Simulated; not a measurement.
# The cost of calculations on CH3NaS

CH3NaS has 6 atoms, and is taken here as neutral and with spin multiplicity 1. A run at the CCSD(T)/def2-TZVPP level (147 basis functions) needed 15 s, on 2 threads of an AMD EPYC 7B13 (Zen 3). Every run below took under a minute.

Neighbour distances: C–S 1.52 Å, Na–C 2.15 Å, S–H 1.43 Å. Single points, run with an electronic-structure code. Settings: def2-TZVPP (147 functions). Hardware for each run: 2 threads of an AMD EPYC 7B13 (Zen 3).
- PBE-D4: 1.5 s; energy −599.85755 hartree
- r²SCAN-D4: 2.6 s; energy −600.11084 hartree
- B3LYP-D4: 1.7 s; energy −600.22707 hartree
- PBE0-D4: 1.8 s; energy −599.89751 hartree, HOMO–LUMO gap 2.78 eV
- ωB97M-V: 5.5 s; energy −600.11233 hartree
- CCSD(T) (7 frozen orbitals): 15 s; energy −599.36619 hartree, correlation energy −0.61766 hartree

On like hardware and at like settings, r²SCAN-D4 took about 1.8 times as long as PBE-D4, ωB97M-V about 3.8 times and CCSD(T) about 9.9 times.

The CCSD(T) run was launched with `dft run in.yaml --threads 2 --pin off --events-out ev --progress --plain --max-ram 4352MiB`.

Times are wall-clock times, each measured once on a shared host, where other jobs can slow it. The times of the program are those of a development build of December 2026. Unless noted, its times include a search for a lower state from other starts. Results belong to these settings; their convergence is not shown here.
